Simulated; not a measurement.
How long does CCSD(T) take for C2H2F4?

C2H2F4 has 8 atoms, and is taken here as neutral and with spin multiplicity 1. A run at the CCSD(T)/def2-TZVPP level (214 basis functions) took 2.5 min, on 4 threads of an Arm Neoverse V1. Every run below took under five minutes.

Neighbour distances: C–F 1.35 Å, C–C 1.52 Å, C–H 1.09 Å. The geometry need not be a minimum. Single points, run with an electronic-structure code. Each run used 4 threads of an Arm Neoverse V1.

Method     Basis                       Energy (hartree)  Correlation energy (hartree)  HOMO–LUMO gap (eV)  Wall time  Notes
LDA        def2-TZVPP (214 functions)  −473.76250        –                             –                   0.85 s
PBE-D4     def2-TZVPP (214 functions)  −476.52501        –                             –                   1.4 s
B97M-V     def2-TZVPP (214 functions)  −476.84738        –                             –                   7.0 s
r²SCAN-D4  def2-TZVPP (214 functions)  −476.78747        –                             –                   3.1 s
HF         STO-3G (32 functions)       −468.10893        –                             –                   0.10 s
B3LYP-D4   def2-TZVPP (214 functions)  −476.99957        –                             –                   1.9 s
PBE0-D4    def2-TZVPP (214 functions)  −476.52762        –                             11.38               2.0 s
ωB97M-V    def2-TZVPP (214 functions)  −476.87042        –                             –                   6.0 s
PBE-QIDH   def2-TZVPP (214 functions)  −476.46464        –                             –                   4.0 s      6 frozen orbitals
MP2        def2-QZVPP (402 functions)  −476.31416        −1.43225                      –                   14 s       6 frozen orbitals
RPA@PBE    def2-TZVPP (214 functions)  −476.77362        −1.98850                      –                   4.2 s      6 frozen orbitals
CCSD(T)    def2-TZVPP (214 functions)  −476.23151        −1.37008                      –                   2.5 min    6 frozen orbitals

With matching settings and hardware, PBE-QIDH/def2-TZVPP took about 2.7 times as long as PBE-D4/def2-TZVPP, RPA@PBE/def2-TZVPP about 2.9 times and CCSD(T)/def2-TZVPP about 100 times. No ratio to PBE-D4/def2-TZVPP is drawn for MP2/def2-QZVPP, since the runs differ in settings.

The CCSD(T)/def2-TZVPP run was launched with:
    dft run in.yaml --threads 4 --pin off --events-out ev --progress --plain --max-ram 9574MiB

Each time is the wall time of a single run on a shared host, where other jobs can slow it. The times of the program are those of a development build of December 2026. Unless noted, its times include a search for a lower state from other starts. The results hold for the settings shown, and need not be converged.
